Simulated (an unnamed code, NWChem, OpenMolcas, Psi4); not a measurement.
# The cost of calculations on C4H5N

C4H5N has 10 atoms, and is taken here with a charge of +1 and with spin multiplicity 2. A run at the CCSD(T)/def2-SVP level (95 basis functions) took 2.2 min in the unnamed code, on 1 thread of an Arm Neoverse V1.

Neighbour distances: C–N 1.15 Å, C–C 1.32 to 1.50 Å, C–H 1.08 to 1.10 Å. Single points, run with the unnamed code. Settings: def2-SVP (95 functions); unrestricted. Hardware for each run: 1 thread of an Arm Neoverse V1.

| Method | Energy (hartree) | Correlation energy (hartree) | Wall time | Notes |
| --- | --- | --- | --- | --- |
| PBE | −209.33757 | – | 15 s |  |
| revPBE | −209.55710 | – | 15 s |  |
| r²SCAN | −209.47547 | – | 28 s |  |
| HF | −208.30732 | – | 6.9 s |  |
| B3LYP | −209.60771 | – | 16 s |  |
| HSE06 | −209.33848 | – | 20 s |  |
| PBE0 | −209.34996 | – | 17 s |  |
| B2PLYP | −209.37791 | – | 17 s | 5 frozen orbitals |
| MP2 | −208.93756 | −0.63024 | 9.3 s | 5 frozen orbitals |
| RPA@PBE | −209.30727 | −1.06837 | 36 s | 5 frozen orbitals |
| CCSD(T) | −209.00660 | −0.69928 | 2.2 min | 5 frozen orbitals |

No ratio to PBE is drawn for the higher levels, because of different settings or searches for a lower state. MP2 gives 90 % of the correlation energy of CCSD(T).

The geometry is the same as above. Single points, run with Psi4 1.11. Settings: def2-SVP (95 functions); unrestricted.

| Method | Energy (hartree) | Correlation energy (hartree) | Hardware | Notes |
| --- | --- | --- | --- | --- |
| PBE | −209.33757 | – | 1 thread, Intel Xeon 6975P-C (Granite Rapids) | also forces |
| r²SCAN | −209.47548 | – | 1 thread, Intel Xeon Platinum 8259CL (Cascade Lake) | also forces |
| HF | −208.30732 | – | 1 thread, AMD EPYC 9R14 (Zen 4) |  |
| B3LYP | −209.60771 | – | 1 thread, Intel Xeon Platinum 8259CL (Cascade Lake) | also forces |
| DSD-PBEP86 | −209.14588 | – | 1 thread, Intel Xeon Platinum 8259CL (Cascade Lake) | 5 frozen orbitals; density fitting for correlation |
| MP2 | −208.93756 | −0.63024 | 1 thread, AMD EPYC 9R14 (Zen 4) | 5 frozen orbitals |
| MP3 | −208.97004 | −0.66272 | 1 thread, Intel Xeon Platinum 8259CL (Cascade Lake) | 5 frozen orbitals |
| CCSD | −208.98214 | −0.67482 | 1 thread, Intel Xeon 6975P-C (Granite Rapids) | 5 frozen orbitals |

MP2 gives 93 % of the correlation energy of CCSD.

The geometry is the same as above. Single points, computed with NWChem 7.3.0. Settings: def2-SVP (95 functions); unrestricted.

| Method | Energy (hartree) | Correlation energy (hartree) | Hardware | Notes |
| --- | --- | --- | --- | --- |
| PBE | −209.33757 | – | 1 thread, AMD EPYC 9R45 (Zen 5) |  |
| r²SCAN | −209.47548 | – | 1 thread, AMD EPYC 9R45 (Zen 5) |  |
| HF | −208.30732 | – | 1 thread, Intel Xeon Platinum 8488C (Sapphire Rapids) |  |
| B3LYP | −209.60771 | – | 1 thread, Intel Xeon 6975P-C (Granite Rapids) |  |
| B2PLYP | −209.37792 | – | 1 thread, Intel Xeon 6975P-C (Granite Rapids) | 5 frozen orbitals |
| MP2 | −208.93756 | −0.63024 | 1 thread, Intel Xeon 6975P-C (Granite Rapids) | 5 frozen orbitals |

The geometry is the same as above. Single points, run with OpenMolcas 26.06. Settings: def2-SVP (95 functions); unrestricted. Hardware for each run: 1 thread of an Arm Neoverse V2.

| Method | Energy (hartree) |
| --- | --- |
| PBE | −209.33757 |
| r²SCAN | −209.47546 |
| HF | −208.30732 |
| B3LYP | −209.60771 |

The CCSD(T) run was launched with `dft run input.yaml --threads 1 --pin off --max-ram 3480MiB --events-out events.jsonl --progress --plain --runs-dir runs`.

Each time is the wall time of a single run on a shared host, where other jobs can slow it. The unnamed code was a development build of December 2026, and later builds may differ in speed. Unless noted, its times include a search for a lower state from other starts. The results hold for the settings shown, and need not be converged.
